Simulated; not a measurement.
# CH8AlFN2: results and run times by method

CH8AlFN2 (SMILES [CH3][Al-]([NH2])([NH3+])[F]) has 13 atoms, and is taken here as neutral and with spin multiplicity 3, which need not be its ground state. A run at the PBE0/def2-SVPD level (171 basis functions) finished in 11 s, on 2 threads of an Arm Neoverse V1. Every run below took under a minute.

Neighbour distances include: Al–F 1.70 Å, Al–N 1.81 to 2.06 Å, Al–C 1.96 Å, N–H 1.01 to 1.02 Å. Single point, computed with an electronic-structure code. Settings: def2-SVPD (171 functions); unrestricted. PBE0 took 11 s on 2 threads of an Arm Neoverse V1. Result: energy −494.03464 hartree.

Another geometry was used too. Neighbour distances include: Al–F 1.67 Å, Al–N 1.79 to 2.12 Å, Al–C 1.99 Å, N–H 1.01 to 1.02 Å. Single point, computed with an electronic-structure code. Settings: def2-SVP (114 functions); unrestricted; no search from other starts. r²SCAN-D4 took 5.7 s on 2 threads of an Arm Neoverse V1. Result: energy −494.22223 hartree.

The PBE0/def2-SVPD run was launched with `dft run input.yaml --threads 2 --pin off --max-ram 4350MiB --events-out events.jsonl --progress --plain --runs-dir runs`.

Each time is the wall time of a single run on a shared host, where other jobs can slow it. The program was a development build of December 2026, and later builds may differ in speed. Unless noted, its times include a search for a lower state from other starts. Results belong to these settings; their convergence is not shown here.
